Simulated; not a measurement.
# LaTa2GeN3: results and run times by method

The system is a crystal of composition LaTa2GeN3. A run at the r²SCAN level (7 atoms, 8×8×4 k mesh) needed 29 s, on 1 thread of an Intel Xeon 6975P-C (Granite Rapids). Every run below took under five minutes.

Cell: 7 atoms, space group P4mm, edges of 4.001, 4.001 and 7.263 Å, angles of 90°, 16.61 Å³ per atom. Single points with forces and stress, computed with an electronic-structure code. Settings: an 8×8×4 k mesh; no spin polarisation. Each one ran with 1 thread of an Intel Xeon 6975P-C (Granite Rapids).
- PBE (plane waves to 420 eV with PAW; also bands on a path, DOS, Bader charges, populations and fields on a grid): 2.2 min; no gap, pressure 0.0 GPa, largest force 0.007 eV/Å
- r²SCAN (plane waves to 500 eV with PAW): 29 s; no gap, pressure −2.3 GPa, largest force 0.387 eV/Å

No ratio is drawn from the two times, since the runs differ in settings.

The r²SCAN run was launched with `dft run input.yaml --threads 1 --pin off --max-ram 2560MiB --backend cpu --events-out ev --progress --plain --runs-dir out`.

Times are wall-clock times, each measured once on a shared host, where other jobs can slow it. The program was a development build of December 2026, and later builds may differ in speed. The results hold for the settings shown, and need not be converged.
